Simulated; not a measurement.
How long does r²SCAN take for C5H7BrO2?

C5H7BrO2 (SMILES CC(=CBr)COC=O) has 15 atoms, and is taken here as neutral and with spin multiplicity 1. A run at the r²SCAN-D4/def2-SVP level (165 basis functions) finished in 3.3 s, on 4 threads of an Arm Neoverse V1. Every run below took under ten seconds.

Neighbour distances: C–Br 1.89 Å, C–O 1.20 to 1.42 Å, C–C 1.33 to 1.50 Å, C–H 1.08 to 1.10 Å. Single points, run with an electronic-structure code. Each one ran with 4 threads of an Arm Neoverse V1.

Method     Basis                     Energy (hartree)  Wall time  Notes
r²SCAN-D4  def2-SVP (165 functions)  −2918.55728       3.3 s      no search from other starts
HF         STO-3G (60 functions)     −2883.40327       0.32 s

No cost ratio is given, since the runs differ in settings.

The r²SCAN-D4/def2-SVP run was launched with:
    dft run input.yaml --threads 4 --pin off --max-ram 7830MiB --events-out events.jsonl --progress --plain --runs-dir runs

Times are wall-clock times, each measured once on a shared host, where other jobs can slow it. The program was a development build of December 2026, and later builds may differ in speed. Unless noted, its times include a search for a lower state from other starts. Results belong to these settings; their convergence is not shown here.
